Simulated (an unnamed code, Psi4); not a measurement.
# CH4GeOS: results and run times by method

CH4GeOS (SMILES C[S][Ge][OH]) has 8 atoms, and is taken here as neutral and with spin multiplicity 1. A run at the CCSD(T)/def2-TZVPP level (208 basis functions) took 78 s in the unnamed code, on 4 threads of an Arm Neoverse V2.

Neighbour distances include: Ge–S 2.25 Å, Ge–O 1.79 Å, C–S 1.81 Å, O–H 0.96 Å. Single points, run with the unnamed code. Each run used 4 threads of an Arm Neoverse V2.

| Method | Basis | Energy (hartree) | Correlation energy (hartree) | HOMO–LUMO gap (eV) | Dipole (D) | Wall time | Notes |
| --- | --- | --- | --- | --- | --- | --- | --- |
| LDA | def2-TZVPP (208 functions) | −2585.60524 | – | 3.48 | – | 1.0 s |  |
| BLYP-D4 | def2-TZVPP (208 functions) | −2591.09118 | – | 3.51 | – | 1.8 s |  |
| B97M-V | def2-TZVPP (208 functions) | −2590.53089 | – | 3.92 | – | 7.5 s |  |
| r²SCAN-D4 | def2-TZVPP (208 functions) | −2590.95006 | – | 3.84 | 1.99 | 4.0 s | also forces |
| HSE06-D4 | def2-TZVPP (208 functions) | −2590.50871 | – | 4.55 | – | 2.5 s |  |
| LC-ωPBE | def2-TZVPP (208 functions) | −2590.57794 | – | 9.91 | – | 2.1 s |  |
| PBE0-D4 | def2-TZVPP (208 functions) | −2590.52146 | – | 5.32 | – | 2.4 s |  |
| PBE-QIDH | def2-TZVPP (208 functions) | −2590.08142 | – | – | – | 4.4 s | 16 frozen orbitals |
| MP2 | def2-QZVPP (393 functions) | −2589.26335 | −1.13972 | – | – | 15 s | 16 frozen orbitals |
| RPA@PBE | def2-TZVPP (208 functions) | −2589.31781 | −1.31911 | – | – | 5.5 s | 16 frozen orbitals |
| CCSD(T) | def2-TZVPP (208 functions) | −2588.95643 | −0.89160 | – | – | 78 s | 16 frozen orbitals |

At the same numerical settings on the same kind of machine, PBE-QIDH/def2-TZVPP took about 4.4 times as long as LDA/def2-TZVPP, RPA@PBE/def2-TZVPP about 5.5 times and CCSD(T)/def2-TZVPP about 78 times. No ratio to LDA/def2-TZVPP is drawn for r²SCAN-D4/def2-TZVPP or MP2/def2-QZVPP, since the runs differ in settings.

Neighbour distances at the start include: Ge–S 2.28 Å, Ge–O 1.75 Å, C–S 1.83 Å, O–H 0.96 Å. Geometry optimisation, computed with the unnamed code. Settings: def2-TZVP (171 functions). PBE0-D4 took 24 s on one NVIDIA H100 GPU and 2 threads of an AMD EPYC 7R13 (Zen 3). Result: energy −2590.52101 hartree, dipole 1.84 D.

A busy host probably lengthened the run of PBE0-D4.

Neighbour distances include: Ge–S 2.25 Å, Ge–O 1.79 Å, C–S 1.81 Å, O–H 0.96 Å. Single points, run with Psi4 1.11. Settings: density fitting. Each one ran with 2 threads of an Intel Xeon 6975P-C (Granite Rapids).

| Method | Basis | Energy (hartree) | Correlation energy (hartree) | HOMO–LUMO gap (eV) | Dipole (D) | Notes |
| --- | --- | --- | --- | --- | --- | --- |
| PBE-D4 | def2-TZVPP (208 functions) | −2590.43819 | – | 3.54 | 1.85 |  |
| r²SCAN-D4 | def2-TZVPP (208 functions) | −2590.94999 | – | 3.84 | 1.99 |  |
| B3LYP-D4 | def2-TZVPP (208 functions) | −2591.12689 | – | 4.93 | 1.69 |  |
| MP2 | def2-QZVPP (393 functions) | −2589.26294 | −1.13946 | – | – | 16 frozen orbitals; density fitting for correlation |
| CCSD(T) | def2-TZVPP (208 functions) | −2588.95710 | −0.89240 | – | – | 16 frozen orbitals; density fitting for correlation |

No ratio to PBE-D4/def2-TZVPP is drawn for the higher levels, since the runs differ in settings.

The CCSD(T)/def2-TZVPP (unnamed code) run was launched with `dft run in.yaml --threads 4 --pin off --events-out ev --progress --plain --max-ram 10444MiB`.

Each time is the wall time of a single run on a shared host, where other jobs can slow it. Other jobs may have used the GPU too. The times of the unnamed code are those of a development build of December 2026. Unless noted, its times include a search for a lower state from other starts. The results hold for the settings shown, and need not be converged.
